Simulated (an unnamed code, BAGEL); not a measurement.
# C2HFN: results and run times by method

C2HFN has 5 atoms, and is taken here as neutral and with spin multiplicity 2. A run at the PBE0/def2-TZVPD level (160 basis functions) needed 5.7 s in the unnamed code, on 1 thread of an Intel Xeon at 2.5 GHz (Skylake/Cascade Lake). Every run below took under ten seconds.

Neighbour distances: C–F 1.26 Å, C–N 1.18 Å, C–C 1.41 Å, C–H 1.12 Å. Single point, computed with the unnamed code. Settings: def2-TZVPD (160 functions); unrestricted; no search from other starts. PBE0 took 5.7 s on 1 thread of an Intel Xeon at 2.5 GHz (Skylake/Cascade Lake). Result: energy −231.16030 hartree.

Another geometry was used too. Neighbour distances: C–F 1.45 Å, C–N 1.17 Å, C–C 1.36 Å, C–H 1.10 Å. Single point, computed with BAGEL 1.2.2. Settings: aug-cc-pVDZ (101 functions); restricted open-shell; density fitting with qzvpp-jkfit. HF took 2.0 s on 1 thread of an Arm Neoverse V1. Result: energy −230.13956 hartree, dipole 2.71 D.

The PBE0/def2-TZVPD run was launched with `dft run input.yaml --threads 1 --pin off --max-ram 2610MiB --events-out events.jsonl --progress --plain --runs-dir runs`.

Times are wall-clock times, each measured once on a host shared with other jobs, which makes it rough. The unnamed code was a development build of December 2026, and later builds may differ in speed. The results hold for the settings shown, and need not be converged.
